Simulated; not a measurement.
# C33H17F3OS6 at 2 levels of theory: results, times and hardware

C33H17F3OS6 (SMILES COc1ccc(-c2cc3sc(-c4cc5sc(-c6cc7sc(-c8ccc(C(F)=C(F)F)cc8)cc7s6)cc5s4)cc3s2)cc1) has 60 atoms, and is taken here as neutral and with spin multiplicity 3, which need not be its ground state. A run at the PBE0-D4/def2-TZVP level (1471 basis functions) needed 91 s, on one NVIDIA H100 GPU and 5 threads of an AMD EPYC 7R13 (Zen 3). Every run below took under five minutes.

Neighbour distances include: C–S 1.74 to 1.77 Å, C–F 1.32 to 1.35 Å, C–O 1.36 to 1.42 Å, C–C 1.36 to 1.46 Å. Single points, run with an electronic-structure code. Settings: def2-TZVP (1471 functions); unrestricted; no search from other starts; density fitting. Each run used one NVIDIA H100 GPU and 5 threads of an AMD EPYC 7R13 (Zen 3).
- PBE-D4 (started from an earlier run): 34 s; energy −4029.43387 hartree
- PBE0-D4: 91 s; energy −4029.65597 hartree

No cost ratio is given, since the runs differ in settings.

The PBE0-D4 run was launched with `dft run in.yaml --threads 5 --pin off --events-out ev --progress --plain --max-ram 66560MiB --backend cuda --devices 0, --max-vram 37GiB`.

Times are wall-clock times, each measured once on a host shared with other jobs, which makes it rough. Other jobs may have used the GPU too. The program was a development build of December 2026, and later builds may differ in speed. Results belong to these settings; their convergence is not shown here.
